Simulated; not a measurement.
# The cost of calculations on SiAs

SiAs has 2 atoms, and is taken here with a charge of −1 and with spin multiplicity 1. A run at the CCSDTQ/aug-cc-pVDZ level (63 basis functions) finished in 23 s, on one NVIDIA H100 GPU and 2 threads of an AMD EPYC 7R13 (Zen 3).

Neighbour distances: Si–As 2.10 Å. Single points, computed with an electronic-structure code.

| Method | Basis | Energy (hartree) | Correlation energy (hartree) | Wall time | Hardware | Notes |
| --- | --- | --- | --- | --- | --- | --- |
| PBE | aug-cc-pVDZ (63 functions) | −2524.89867 | – | 1.4 s | 1 thread, AMD EPYC 7R13 (Zen 3) | unrestricted |
| r²SCAN | aug-cc-pVDZ (63 functions) | −2525.33918 | – | 3.4 s | 1 thread, AMD EPYC 7R13 (Zen 3) | unrestricted |
| HF | aug-cc-pVDZ (63 functions) | −2523.12272 | – | 6.5 s | 1 thread, AMD EPYC 7R13 (Zen 3) | unrestricted |
| B3LYP | aug-cc-pVDZ (63 functions) | −2525.43853 | – | 2.1 s | 1 thread, AMD EPYC 7R13 (Zen 3) | unrestricted |
| HSE06 | aug-cc-pVDZ (63 functions) | −2524.97957 | – | 2.5 s | 1 thread, AMD EPYC 7R13 (Zen 3) | unrestricted |
| PBE0 | aug-cc-pVDZ (63 functions) | −2524.98364 | – | 2.4 s | 1 thread, AMD EPYC 7R13 (Zen 3) | unrestricted |
| B2PLYP | aug-cc-pVDZ (63 functions) | −2524.83873 | – | 5.5 s | 1 thread, AMD EPYC 7R13 (Zen 3) | 19 frozen orbitals; unrestricted |
| RPA@PBE | aug-cc-pVDZ (63 functions) | −2523.43960 | −0.34223 | 2.0 s | 1 thread, AMD EPYC 7R13 (Zen 3) | 19 frozen orbitals; unrestricted |
| CCSD(T) | aug-cc-pVDZ (63 functions) | −2523.35676 | −0.23742 | 2.8 s | 1 thread, AMD EPYC 7R13 (Zen 3) | 19 frozen orbitals |
| CCSD(T) | aug-cc-pVTZ (109 functions) | −2523.47869 | −0.28180 | 15 s | 1 thread, AMD EPYC 7R13 (Zen 3) | 19 frozen orbitals; also forces |
| CCSDT(Q) | aug-cc-pVTZ (109 functions) | −2523.48140 | −0.28109 | 27 s | 1 × NVIDIA H100 + 2 threads, AMD EPYC 7R13 (Zen 3) | 19 frozen orbitals; unrestricted |
| CCSDTQ | aug-cc-pVDZ (63 functions) | −2523.35894 | −0.23959 | 23 s | 1 × NVIDIA H100 + 2 threads, AMD EPYC 7R13 (Zen 3) | 19 frozen orbitals |

No ratio to PBE/aug-cc-pVDZ is drawn for the higher levels, because of different hardware or settings or searches for a lower state. ⟨S²⟩ of the unrestricted determinant reaches 0.55, against 0.00 for a pure spin state. CCSDTQ/aug-cc-pVDZ lies 2.18 millihartree below CCSD(T)/aug-cc-pVDZ. The T1 diagnostic reaches 0.099, so coupled cluster is less dependable here than usual.

The CCSDTQ/aug-cc-pVDZ run was launched with `dft run in.yaml --threads 2 --pin off --events-out ev --progress --plain --max-ram 24576MiB --backend cuda --devices 0, --max-vram 18GiB`.

Times are wall-clock times, each measured once on a shared host, where other jobs can slow it. Other jobs may have used the GPU too. The program was a development build of December 2026, and later builds may differ in speed. Unless noted, its times include a search for a lower state from other starts. Results belong to these settings; their convergence is not shown here.
